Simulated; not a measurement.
The cost of calculations on ZrHF3

ZrHF3 has 5 atoms, and is taken here with a charge of +1 and with spin multiplicity 2. A run at the CCSD(T)/def2-TZVPP level (163 basis functions) took 6.7 min, on 2 threads of an Intel Xeon Platinum 8259CL (Cascade Lake), building on an earlier run. Every run below took under ten minutes.

Neighbour distances: Zr–F 1.89 Å, Zr–H 1.85 Å. Single points, run with an electronic-structure code. Settings: unrestricted; no search from other starts; core potential; started from an earlier run. Hardware for each run: 2 threads of an Intel Xeon Platinum 8259CL (Cascade Lake).

Method     Basis                       Energy (hartree)  Correlation energy (hartree)  Wall time  Notes
PBE-D4     def2-TZVP (139 functions)   −346.88158        –                             3.6 s
r²SCAN-D4  def2-TZVP (139 functions)   −347.04707        –                             7.5 s
PBE0-D4    def2-TZVP (139 functions)   −346.83600        –                             4.0 s
CCSD(T)    def2-TZVPP (163 functions)  −346.52593        −1.11188                      6.7 min    3 frozen orbitals

No ratio to PBE-D4/def2-TZVP is drawn for r²SCAN-D4/def2-TZVP, PBE0-D4/def2-TZVP or CCSD(T)/def2-TZVPP, because of different settings or a start from an earlier run.

The CCSD(T)/def2-TZVPP run was launched with:
    dft run in.yaml --threads 2 --pin off --events-out ev --progress --plain --max-ram 4352MiB

Times are wall-clock times, each measured once on a shared host, where other jobs can slow it. The program was a development build of December 2026, and later builds may differ in speed. Results belong to these settings; their convergence is not shown here.
